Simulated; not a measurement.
# How long does PBE0 take for AlGe19PH32?

AlGe19PH32 has 53 atoms, and is taken here with a charge of −1 and with spin multiplicity 2. A run at the PBE0-D4/def2-TZVP level (1178 basis functions) took 48 s, on one NVIDIA H100 GPU and 11 threads of an AMD EPYC 7R13 (Zen 3).

Neighbour distances include: Ge–Ge 2.45 Å, Ge–P 2.37 to 2.40 Å, Al–Ge 2.48 to 2.51 Å, Ge–H 1.55 to 1.56 Å. Single points, computed with an electronic-structure code. Settings: def2-TZVP (1178 functions); unrestricted; no search from other starts; density fitting. Each run used one NVIDIA H100 GPU and 11 threads of an AMD EPYC 7R13 (Zen 3).
- PBE-D4 (started from an earlier run): 28 s; energy −40060.34530 hartree
- HF (started from an earlier run): 50 s; energy −40033.57186 hartree
- PBE0-D4: 48 s; energy −40061.44975 hartree

No ratio to PBE-D4 is drawn for PBE0-D4, since the runs differ in settings. The highest filled level lies above zero in at least one run, where the extra charge is then held only by the finite basis.

The PBE0-D4 run was launched with `dft run in.yaml --threads 11 --pin off --events-out ev --progress --plain --max-ram 174080MiB --backend cuda --devices 0, --max-vram 75GiB`.

Times are wall-clock times, each measured once on a host shared with other jobs, which makes it rough. The times of the program are those of a development build of December 2026. Results belong to these settings; their convergence is not shown here.
